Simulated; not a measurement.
# How long does r²SCAN take for CH4OSZn?

CH4OSZn (SMILES OC[S][ZnH]) has 8 atoms, and is taken here as neutral and with spin multiplicity 1. A run at the r²SCAN-D4/def2-SVP level (97 basis functions) took 2.0 s, on 2 threads of an Arm Neoverse V1. Every run below took under ten seconds.

Neighbour distances include: Zn–S 2.24 Å, C–S 1.84 Å, C–O 1.38 Å, Zn–H 1.51 Å. Single points, run with an electronic-structure code. Each one ran with 2 threads of an Arm Neoverse V1.
- r²SCAN-D4 (def2-SVP, 97 functions; no search from other starts): 2.0 s; energy −2292.74077 hartree
- HF (STO-3G, 41 functions): 0.82 s; energy −2263.97712 hartree

No cost ratio is given, since the runs differ in settings.

The r²SCAN-D4/def2-SVP run was launched with `dft run input.yaml --threads 2 --pin off --max-ram 4350MiB --events-out events.jsonl --progress --plain --runs-dir runs`.

Times are wall-clock times, each measured once on a shared host, where other jobs can slow it. The program was a development build of December 2026, and later builds may differ in speed. Unless noted, its times include a search for a lower state from other starts. The results hold for the settings shown, and need not be converged.
